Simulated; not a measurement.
C5H7BSe: results and run times by method

C5H7BSe (SMILES BC1C=C[Se]C=C1) has 14 atoms, and is taken here as neutral and with spin multiplicity 1. A run at the r²SCAN-D4/def2-SVP level (151 basis functions) took 2.5 s, on 4 threads of an Arm Neoverse V1. Every run below took under ten seconds.

Neighbour distances include: C–Se 1.90 Å, C–C 1.32 to 1.51 Å, B–C 1.57 Å, C–H 1.08 to 1.11 Å. Single points, computed with an electronic-structure code. Each run used 4 threads of an Arm Neoverse V1.

Method     Basis                     Energy (hartree)  Wall time  Notes
r²SCAN-D4  def2-SVP (151 functions)  −2620.47496       2.5 s      no search from other starts
HF         STO-3G (55 functions)     −2588.95729       0.28 s

No cost ratio is given, since the runs differ in settings.

The r²SCAN-D4/def2-SVP run was launched with:
    dft run input.yaml --threads 4 --pin off --max-ram 7830MiB --events-out events.jsonl --progress --plain --runs-dir runs

Each time is the wall time of a single run on a shared host, where other jobs can slow it. The times of the program are those of a development build of December 2026. Unless noted, its times include a search for a lower state from other starts. The results hold for the settings shown, and need not be converged.
